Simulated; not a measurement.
# What PBE and r²SCAN cost for YNb6Sn6

The system is a crystal of composition YNb6Sn6. A relaxation of cell and atoms at the r²SCAN level (13 atoms, 7×7×4 k mesh) took 91 s, on 4 threads of an Intel Xeon Platinum 8488C (Sapphire Rapids). Every run below took under five minutes.

Starting cell: 13 atoms, space group P6/mmm, edges of 5.750, 5.750 and 9.500 Å, angles of 90°, 90° and 120°, 20.92 Å³ per atom. Relaxations of cell and atoms, computed with an electronic-structure code. Settings: a 7×7×4 k mesh; no spin polarisation. Each run used 4 threads of an Intel Xeon Platinum 8488C (Sapphire Rapids).
- LDA (plane waves to 420 eV with PAW (an earlier set)): 52 s; relaxed volume 20.36 Å³/atom, no gap
- PBE (plane waves to 420 eV with PAW (an earlier set)): 62 s; relaxed volume 21.58 Å³/atom, no gap
- r²SCAN (plane waves to 500 eV with PAW (an earlier set)): 91 s; relaxed volume 21.39 Å³/atom, no gap

No ratio to PBE is drawn for r²SCAN, since the runs differ in settings.

The r²SCAN run was launched with `dft run input.yaml --threads 4 --pin off --max-ram 10240MiB --backend cpu --events-out ev --progress --plain --runs-dir out`.

Times are wall-clock times, each measured once on a host shared with other jobs, which makes it rough. The times of the program are those of a development build of December 2026. The results hold for the settings shown, and need not be converged.
